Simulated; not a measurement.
# Ru2C5: results and run times by method

The system is a crystal of composition Ru2C5. A run at the r²SCAN level (14 atoms, 12×12×1 k mesh) needed 47 s, on 1 thread of an Intel Xeon Platinum 8259CL (Cascade Lake).

Cell: 14 atoms, space group P-3m1, edges of 2.534, 2.534 and 32.537 Å, angles of 90°, 90° and 120°, 12.93 Å³ per atom. Single points with forces and stress, run with an electronic-structure code. Settings: a 12×12×1 k mesh; no spin polarisation. Hardware for each run: 1 thread of an Intel Xeon Platinum 8259CL (Cascade Lake).
- PBE (plane waves to 420 eV with PAW): 31 s; no gap, pressure 0.0 GPa, largest force 0.027 eV/Å
- r²SCAN (plane waves to 500 eV with PAW): 47 s; no gap, pressure −3.9 GPa, largest force 0.272 eV/Å

No ratio is drawn from the two times, since the runs differ in settings.

The r²SCAN run was launched with `dft run input.yaml --threads 1 --pin off --max-ram 2560MiB --backend cpu --events-out ev --progress --plain --runs-dir out`.

Each time is the wall time of a single run on a host shared with other jobs, which makes it rough. The times of the program are those of a development build of December 2026. The results hold for the settings shown, and need not be converged.
